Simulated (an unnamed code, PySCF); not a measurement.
# BNHBr2: results and run times by method

BNHBr2 (SMILES [NH]B(Br)Br) has 5 atoms, and is taken here as neutral and with spin multiplicity 2. A run at the MP2/cc-pVTZ level (160 basis functions) took 98 s in PySCF, on 1 thread of an Arm Neoverse V1.

Neighbour distances: B–Br 1.88 to 2.00 Å, B–N 1.31 Å, N–H 1.00 Å. Single point, run with PySCF 2.14.0. Settings: cc-pVTZ (160 functions); unrestricted. MP2 (20 frozen orbitals) took 98 s on 1 thread of an Arm Neoverse V1. Result: energy −5225.43067 hartree, correlation energy −0.71337 hartree.

The geometry is the same as above. Single point with forces, run with the unnamed code. Settings: pcseg-3 (289 functions); unrestricted; r²SCAN. Result: energy −5228.61174 hartree, dipole 1.77 D.

The MP2/cc-pVTZ run was launched with `OMP_NUM_THREADS=1 python run.py`.

Each time is the wall time of a single run on a host shared with other jobs, which makes it rough. The results hold for the settings shown, and need not be converged.
